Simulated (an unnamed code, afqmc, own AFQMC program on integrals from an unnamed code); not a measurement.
AlGeH2 at 12 levels of theory: results, times and hardware

AlGeH2 has 4 atoms, and is taken here with a charge of +1 and with spin multiplicity 3, which need not be its ground state. A run at the CCSDTQ/cc-pVDZ level (55 basis functions) needed 23 s in the unnamed code, on one NVIDIA H100 GPU and 2 threads of an AMD EPYC 7R13 (Zen 3).

Neighbour distances: Al–Ge 2.51 Å, Al–H 1.60 Å. Single points, run with the unnamed code. Settings: unrestricted.

Method    Basis                    Energy (hartree)  Correlation energy (hartree)  Wall time  Hardware                                            Notes
PBE       cc-pVTZ (105 functions)  −2319.85255       –                             10 s       1 × NVIDIA H100 + 2 threads, AMD EPYC 7R13 (Zen 3)
r²SCAN    cc-pVTZ (105 functions)  −2320.26531       –                             7.0 s      1 × NVIDIA H100 + 2 threads, AMD EPYC 7R13 (Zen 3)
HF        cc-pVDZ (55 functions)   −2318.09917       –                             1.9 s      1 thread, AMD EPYC 7R13 (Zen 3)
B3LYP     cc-pVTZ (105 functions)  −2320.37975       –                             4.1 s      1 × NVIDIA H100 + 2 threads, AMD EPYC 7R13 (Zen 3)
PBE0      cc-pVTZ (105 functions)  −2319.92862       –                             6.0 s      1 × NVIDIA H100 + 2 threads, AMD EPYC 7R13 (Zen 3)
ωB97M-V   cc-pVTZ (105 functions)  −2320.17000       –                             3.6 s      1 × NVIDIA H100 + 2 threads, AMD EPYC 7R13 (Zen 3)
B2PLYP    cc-pVTZ (105 functions)  −2319.77800       –                             2.6 s      1 × NVIDIA H100 + 2 threads, AMD EPYC 7R13 (Zen 3)  19 frozen orbitals
RPA@PBE   cc-pVTZ (105 functions)  −2318.43830       −0.29690                      6.0 s      1 × NVIDIA H100 + 2 threads, AMD EPYC 7R13 (Zen 3)  19 frozen orbitals
CCSD(T)   cc-pVTZ (105 functions)  −2318.33678       −0.15553                      17 s       1 × NVIDIA H100 + 2 threads, AMD EPYC 7R13 (Zen 3)  19 frozen orbitals
CCSDT(Q)  cc-pVTZ (105 functions)  −2318.33819       −0.15693                      38 s       1 × NVIDIA H100 + 2 threads, AMD EPYC 7R13 (Zen 3)  19 frozen orbitals
CCSDTQ    cc-pVDZ (55 functions)   −2318.23448       −0.13531                      23 s       1 × NVIDIA H100 + 2 threads, AMD EPYC 7R13 (Zen 3)  19 frozen orbitals

No ratio to PBE/cc-pVTZ is drawn for the higher levels, because of different settings or searches for a lower state. CCSDT(Q)/cc-pVTZ lies 1.41 millihartree below CCSD(T)/cc-pVTZ.

The geometry is the same as above. Single point, computed with afqmc (an in-house AFQMC program). Settings: cc-pVDZ (55 functions); unrestricted; 8 correlated electrons; integrals made beforehand. AFQMC/CISD (phaseless, with the CISD trial state; statistical error 0.27 millihartree) result: energy −2318.23398 hartree.

The CCSDTQ/cc-pVDZ run was launched with:
    dft run in.yaml --threads 2 --pin off --events-out ev --progress --plain --max-ram 16896MiB --backend cuda --devices 0, --max-vram 18GiB

Times are wall-clock times, each measured once on a host shared with other jobs, which makes it rough. Other jobs may have used the GPU too. The unnamed code was a development build of December 2026, and later builds may differ in speed. Unless noted, its times include a search for a lower state from other starts. The results hold for the settings shown, and need not be converged.
